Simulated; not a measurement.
# Timings for Au3S: PBE, RPA@PBE and more

Au3S has 4 atoms, and is taken here with a charge of +1 and with spin multiplicity 3, which need not be its ground state. A run at the RPA@PBE/def2-TZVP level (157 basis functions) needed 6.0 s, on 4 threads of an Arm Neoverse V2, building on an earlier run. Every run below took under a minute.

Neighbour distances: Au–Au 2.58 Å, Au–S 2.23 to 2.53 Å. Single points, computed with an electronic-structure code. Settings: def2-TZVP (157 functions); unrestricted; no search from other starts; core potential; started from an earlier run. Hardware for each run: 4 threads of an Arm Neoverse V2.

| Method | Energy (hartree) | Correlation energy (hartree) | Wall time | Notes |
| --- | --- | --- | --- | --- |
| LDA | −803.21104 | – | 1.4 s |  |
| PBE-D4 | −805.12383 | – | 3.0 s |  |
| r²SCAN-D4 | −805.30264 | – | 7.5 s |  |
| LC-ωPBE | −805.05020 | – | 9.5 s |  |
| PBE0-D4 | −804.99819 | – | 5.0 s |  |
| ωB97X-V | −804.95738 | – | 18 s |  |
| B2PLYP | −804.42746 | – | 7.5 s | 5 frozen orbitals |
| RPA@PBE | −803.45651 | −1.89620 | 6.0 s | 5 frozen orbitals |

No ratio to PBE-D4 is drawn for the higher levels, because of a start from an earlier run.

The RPA@PBE run was launched with `dft run in.yaml --threads 4 --pin off --events-out ev --progress --plain --max-ram 3916MiB`.

Times are wall-clock times, each measured once on a host shared with other jobs, which makes it rough. The program was a development build of December 2026, and later builds may differ in speed. Results belong to these settings; their convergence is not shown here.
